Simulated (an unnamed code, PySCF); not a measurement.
# What r²SCAN and CCSD(T) cost for CH8O3Si3

CH8O3Si3 (SMILES [SiH3]O[SiH]1OC[SiH2]O1) has 15 atoms, and is taken here as neutral and with spin multiplicity 1. A run at the CCSD(T)/def2-SVP level (150 basis functions) needed 30 s in the unnamed code, on 4 threads of an Arm Neoverse V1.

Neighbour distances include: Si–O 1.66 to 1.70 Å, Si–C 1.94 Å, C–O 1.44 Å, Si–H 1.48 to 1.51 Å. Single points, computed with the unnamed code. Each run used 4 threads of an Arm Neoverse V1.
- MP2 (def2-TZVPP, 362 functions; 19 frozen orbitals): 11 s; energy −1135.52508 hartree, correlation energy −1.22842 hartree
- CCSD(T) (def2-SVP, 150 functions; 19 frozen orbitals): 30 s; energy −1134.69665 hartree, correlation energy −1.05855 hartree

No ratio is drawn from the two times, since the runs differ in settings.

Another geometry was used too. Neighbour distances include: Si–O 1.60 to 1.65 Å, Si–C 1.92 Å, C–O 1.42 Å, Si–H 1.44 to 1.46 Å. NMR calculation with field gradients and fields on a grid, run with PySCF 2.14.0 (with in-house routines). Settings: pcSseg-1 (180 functions); density fitting; PBE0. Result: mean C shielding 132.5 ppm, mean H shielding 26.95 ppm, HOMO–LUMO gap 8.19 eV.

Neighbour distances include: Si–O 1.60 to 1.65 Å, Si–C 1.92 Å, C–O 1.42 Å, Si–H 1.44 to 1.46 Å. Single point, run with the unnamed code. Settings: def2-SVP (150 functions); no search from other starts. r²SCAN-D4 took 2.4 s on 4 threads of an Arm Neoverse V1. Result: energy −1136.55976 hartree.

The CCSD(T)/def2-SVP run was launched with `dft run input.yaml --threads 4 --pin off --max-ram 7830MiB --events-out events.jsonl --progress --plain --runs-dir runs`.

Times are wall-clock times, each measured once on a host shared with other jobs, which makes it rough. The unnamed code was a development build of December 2026, and later builds may differ in speed. Unless noted, its times include a search for a lower state from other starts. The results hold for the settings shown, and need not be converged.
